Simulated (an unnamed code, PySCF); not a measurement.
# C5H9GeN: results and run times by method

C5H9GeN (SMILES N#C[CH]1CC[CH2][GeH2]1) has 16 atoms, and is taken here as neutral and with spin multiplicity 1. A run at the CCSD(T)/def2-SVP level (161 basis functions) took 61 s in the unnamed code, on 4 threads of an Arm Neoverse V1.

Neighbour distances include: Ge–C 1.97 to 2.01 Å, C–N 1.16 Å, C–C 1.45 to 1.54 Å, Ge–H 1.53 to 1.54 Å. Single points, computed with the unnamed code. Hardware for each run: 4 threads of an Arm Neoverse V1.

| Method | Basis | Energy (hartree) | Correlation energy (hartree) | Wall time | Notes |
| --- | --- | --- | --- | --- | --- |
| MP2 | def2-TZVPP (360 functions) | −2325.75955 | −1.28075 | 14 s | 15 frozen orbitals |
| CCSD(T) | def2-SVP (161 functions) | −2325.10137 | −1.16342 | 61 s | 15 frozen orbitals |

No cost ratio is given, since the runs differ in settings.

Another geometry was used too. Neighbour distances include: Ge–C 1.97 to 2.01 Å, C–N 1.16 Å, C–C 1.45 to 1.54 Å, Ge–H 1.54 Å. TDDFT calculation with polarisability, run with PySCF 2.14.0 (with in-house routines). Settings: def2-SVPD (230 functions); density fitting; continuum solvent, acetone; CAM-B3LYP (6 singlets). Result: lowest singlet excitation 6.99 eV, HOMO–LUMO gap 10.44 eV.

Another geometry was used too. Neighbour distances include: Ge–C 1.99 to 2.01 Å, C–N 1.15 Å, C–C 1.43 to 1.54 Å, Ge–H 1.50 to 1.51 Å. Single point, computed with the unnamed code. Settings: def2-SVP (161 functions); no search from other starts. r²SCAN-D4 took 3.0 s on 4 threads of an Arm Neoverse V1. Result: energy −2327.08589 hartree.

The CCSD(T)/def2-SVP run was launched with `dft run input.yaml --threads 4 --pin off --max-ram 7830MiB --events-out events.jsonl --progress --plain --runs-dir runs`.

Times are wall-clock times, each measured once on a shared host, where other jobs can slow it. The times of the unnamed code are those of a development build of December 2026. Unless noted, its times include a search for a lower state from other starts. Results belong to these settings; their convergence is not shown here.
